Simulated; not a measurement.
# How long does MP2 take for SiSCl3?

SiSCl3 has 5 atoms, and is taken here with a charge of −1 and with spin multiplicity 1. A run at the MP2/def2-SVPD level (132 basis functions) needed 0.65 s, on 4 threads of an AMD EPYC 9R45 (Zen 5). Every run below took under ten seconds.

Neighbour distances: Si–Cl 2.03 Å, Si–S 2.10 Å. Single point, computed with an electronic-structure code. Settings: def2-SVPD (132 functions). MP2 (25 frozen orbitals) took 0.65 s on 4 threads of an AMD EPYC 9R45 (Zen 5). Result: energy −2065.26203 hartree, correlation energy −0.67416 hartree.

Another geometry was used too. Neighbour distances: Si–Cl 2.13 Å, Si–S 2.20 Å. The geometry need not be a minimum. Single point, run with an electronic-structure code. Settings: def2-SVPD (132 functions); density fitting. SVWN5 took 0.60 s on 4 threads of an AMD EPYC 9R45 (Zen 5). Result: energy −2060.97979 hartree.

The MP2 run was launched with `dft run in.yaml --threads 4 --pin off --events-out ev --progress --plain --max-ram 10444MiB`.

Each time is the wall time of a single run on a host shared with other jobs, which makes it rough. The program was a development build of December 2026, and later builds may differ in speed. Unless noted, its times include a search for a lower state from other starts. Results belong to these settings; their convergence is not shown here.
